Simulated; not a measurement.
# The cost of calculations on C10H14Br2O4Zr

C10H14Br2O4Zr has 31 atoms, and is taken here as neutral and with spin multiplicity 1. A run at the RPA@PBE/def2-SVP level (361 basis functions) finished in 12 s, on one NVIDIA H100 GPU and 2 threads of an AMD EPYC 7R13 (Zen 3), building on an earlier run. Every run below took under a minute.

Neighbour distances include: Zr–Br 2.56 Å, Zr–O 2.10 to 2.18 Å, C–O 1.28 to 1.29 Å, C–C 1.41 to 1.51 Å. Single points, run with an electronic-structure code. Settings: no search from other starts. Hardware for each run: one NVIDIA H100 GPU and 2 threads of an AMD EPYC 7R13 (Zen 3).

| Method | Basis | Energy (hartree) | Correlation energy (hartree) | HOMO–LUMO gap (eV) | Dipole (D) | Wall time | Notes |
| --- | --- | --- | --- | --- | --- | --- | --- |
| PBE-D4 | def2-SVP (361 functions) | −5883.45500 | – | 2.75 | – | 7.0 s | core potential; started from an earlier run |
| r²SCAN-D4 | def2-TZVP (654 functions) | −5886.03498 | – | 3.17 | 8.15 | 11 s | density fitting; core potential; started from an earlier run; also forces |
| PBE0-D4 | def2-SVP (361 functions) | −5883.63869 | – | 4.67 | – | 9.0 s | core potential; started from an earlier run |
| PBE0-DH | STO-3G (147 functions) | −9277.31994 | – | – | – | 14 s | 46 frozen orbitals; also forces |
| MP2 | def2-SVP (361 functions) | −5879.64802 | −2.76977 | – | – | 9.0 s | 32 frozen orbitals; core potential; started from an earlier run |
| RPA@PBE | def2-SVP (361 functions) | −5880.94859 | −4.27250 | – | – | 12 s | 32 frozen orbitals; core potential; started from an earlier run |

No ratio to PBE-D4/def2-SVP is drawn for the higher levels, because of different settings or a start from an earlier run.

The RPA@PBE/def2-SVP run was launched with `dft run in.yaml --threads 2 --pin off --events-out ev --progress --plain --max-ram 32768MiB --backend cuda --devices 0, --max-vram 18GiB`.

Each time is the wall time of a single run on a shared host, where other jobs can slow it. Other jobs may have used the GPU too. The times of the program are those of a development build of December 2026. Results belong to these settings; their convergence is not shown here.
